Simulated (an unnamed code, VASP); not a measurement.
# How long does r²SCAN take for Be2Sb3P?

The system is a crystal of composition Be2Sb3P. A relaxation of cell and atoms at the r²SCAN+rVV10 level (6 atoms, 8×8×2 k mesh) finished in 11 min in the unnamed code, on 2 threads of an AMD EPYC 7R13 (Zen 3).

Starting cell: 6 atoms, space group Cm, edges of 3.776, 3.776 and 9.880 Å, angles of 98.1°, 98.1° and 58.4°, 19.73 Å³ per atom. Relaxation of cell and atoms, computed with the unnamed code. Further output: fields on a grid. Settings: plane waves to 500 eV with PAW; an 8×8×2 k mesh; no spin polarisation. r²SCAN+rVV10 took 11 min on 2 threads of an AMD EPYC 7R13 (Zen 3). Result: relaxed volume 20.97 Å³/atom, no gap.

The cell is the same as at the start above. Single point with forces, stress and fields on a grid, computed with VASP 6.6.1. Settings: plane waves to 520 eV with PAW (Be, P, Sb); a 6×6×2 k mesh; no spin polarisation; PBEsol. Result: no gap, pressure 0.2 GPa, largest force 0.019 eV/Å.

A busy host probably lengthened the run of PBEsol.

The r²SCAN+rVV10 run was launched with `dft run input.yaml --threads 2 --pin off --max-ram 29491MiB --backend cpu --events-out ev --progress --plain --runs-dir out`.

Each time is the wall time of a single run on a host shared with other jobs, which makes it rough. The unnamed code was a development build of December 2026, and later builds may differ in speed. Results belong to these settings; their convergence is not shown here.
